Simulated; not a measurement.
AlSi2H5: results and run times by method

AlSi2H5 (SMILES [AlH2][Si][SiH3]) has 8 atoms, and is taken here as neutral and with spin multiplicity 3, which need not be its ground state. A run at the r²SCAN-D4/def2-SVP level (79 basis functions) needed 6.3 s, on 1 thread of an Intel Xeon at 2.5 GHz (Skylake/Cascade Lake). Every run below took under ten seconds.

Neighbour distances: Si–Si 2.31 Å, Al–Si 2.39 Å, Si–H 1.47 Å, Al–H 1.58 Å. Single points, run with an electronic-structure code. Settings: unrestricted. Hardware for each run: 1 thread of an Intel Xeon at 2.5 GHz (Skylake/Cascade Lake).

Method     Basis                    Energy (hartree)  Wall time  Notes
r²SCAN-D4  def2-SVP (79 functions)  −823.97863        6.3 s      no search from other starts
HF         STO-3G (32 functions)    −813.03219        0.72 s

No ratio is drawn from the two times, since the runs differ in settings.

The r²SCAN-D4/def2-SVP run was launched with:
    dft run input.yaml --threads 1 --pin off --max-ram 2610MiB --events-out events.jsonl --progress --plain --runs-dir runs

Each time is the wall time of a single run on a host shared with other jobs, which makes it rough. The times of the program are those of a development build of December 2026. Unless noted, its times include a search for a lower state from other starts. Results belong to these settings; their convergence is not shown here.
